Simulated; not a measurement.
# C18 at 2 levels of theory: results, times and hardware

C18 has 18 atoms, and is taken here with a charge of −1 and with spin multiplicity 2. A run at the PBE0-D4/def2-SVP level (252 basis functions) took 3.4 min, on 4 threads of an Arm Neoverse V2. Every run below took under five minutes.

Neighbour distances: C–C 1.30 Å. Single points, run with an electronic-structure code. Settings: def2-SVP (252 functions); unrestricted; no search from other starts. Each one ran with 4 threads of an Arm Neoverse V2.
- PBE-D4 (started from an earlier run): 36 s; energy −684.18113 hartree
- PBE0-D4: 3.4 min; energy −684.12173 hartree

No ratio is drawn from the two times, since the runs differ in settings.

The PBE0-D4 run was launched with `dft run in.yaml --threads 4 --pin off --events-out ev --progress --plain --max-ram 6963MiB`.

Each time is the wall time of a single run on a host shared with other jobs, which makes it rough. The program was a development build of December 2026, and later builds may differ in speed. Results belong to these settings; their convergence is not shown here.
